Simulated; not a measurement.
# TiH4O2F4 at 8 levels of theory: results, times and hardware

TiH4O2F4 has 11 atoms, and is taken here as neutral and with spin multiplicity 1. A run at the CCSD(T)/def2-SVP level (135 basis functions) took 49 s, on 4 threads of an Arm Neoverse V1, building on an earlier run. Every run below took under a minute.

Neighbour distances: Ti–F 1.79 to 1.80 Å, Ti–O 2.15 Å, O–H 0.97 Å. Single points, run with an electronic-structure code. Settings: no search from other starts. Hardware for each run: 4 threads of an Arm Neoverse V1.

| Method | Basis | Energy (hartree) | Correlation energy (hartree) | HOMO–LUMO gap (eV) | Dipole (D) | Wall time | Notes |
| --- | --- | --- | --- | --- | --- | --- | --- |
| PBE-D4 | def2-TZVP (255 functions) | −1401.53038 | – | 5.39 | 2.01 | 4.0 s | started from an earlier run; also forces |
| r²SCAN-D4 | def2-TZVP (255 functions) | −1402.02234 | – | 5.86 | – | 6.5 s | started from an earlier run |
| HF | STO-3G (52 functions) | −1382.38306 | – | 19.68 | – | 0.25 s |  |
| BHLYP-D4 | def2-TZVP (255 functions) | −1402.00051 | – | 11.34 | – | 6.0 s | started from an earlier run |
| CAM-B3LYP-D4 | def2-TZVP (255 functions) | −1402.17188 | – | 10.93 | – | 6.5 s | started from an earlier run |
| PBE0-D4 | def2-TZVP (255 functions) | −1401.52058 | – | 8.30 | – | 6.5 s | started from an earlier run |
| MP2 | def2-TZVP (255 functions) | −1400.66285 | −1.90439 | – | – | 6.0 s | 11 frozen orbitals; started from an earlier run |
| CCSD(T) | def2-SVP (135 functions) | −1399.46156 | −1.52458 | – | – | 49 s | 11 frozen orbitals; started from an earlier run |

No ratio to PBE-D4/def2-TZVP is drawn for the higher levels, since the runs differ in settings.

The CCSD(T)/def2-SVP run was launched with `dft run in.yaml --threads 4 --pin off --events-out ev --progress --plain --max-ram 4787MiB`.

Times are wall-clock times, each measured once on a shared host, where other jobs can slow it. The program was a development build of December 2026, and later builds may differ in speed. Results belong to these settings; their convergence is not shown here.
